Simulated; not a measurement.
# Mg3P4Te at 2 levels of theory: results, times and hardware

The system is a crystal of composition Mg3P4Te. A relaxation of cell and atoms at the r²SCAN+rVV10 level (8 atoms, 8×8×8 k mesh) finished in 2.4 min, on 4 threads of an Arm Neoverse V1. Every run below took under five minutes.

Starting cell: 8 atoms, space group R-3m, edges of 13.401 Å, angles of 15.8°, 19.46 Å³ per atom. Relaxation of cell and atoms, computed with an electronic-structure code. Further output: fields on a grid. Settings: plane waves to 500 eV with PAW; an 8×8×8 k mesh; no spin polarisation. r²SCAN+rVV10 took 2.4 min on 4 threads of an Arm Neoverse V1. Result: relaxed volume 19.62 Å³/atom, no gap.

Starting cell: 8 atoms, edges of 13.444, 13.482 and 13.516 Å, angles of 15.6°, 15.8° and 15.9°, 19.71 Å³ per atom. Relaxation of cell and atoms, run with an electronic-structure code. Settings: plane waves to 420 eV with PAW; a 6×6×6 k mesh; no spin polarisation. PBEsol took 94 s on 4 threads of an Arm Neoverse V1. Result: relaxed volume 19.47 Å³/atom, no gap.

The r²SCAN+rVV10 run was launched with `dft run input.yaml --threads 4 --pin off --max-ram 4608MiB --backend cpu --events-out ev --progress --plain --runs-dir out`.

Each time is the wall time of a single run on a shared host, where other jobs can slow it. The program was a development build of December 2026, and later builds may differ in speed. Results belong to these settings; their convergence is not shown here.
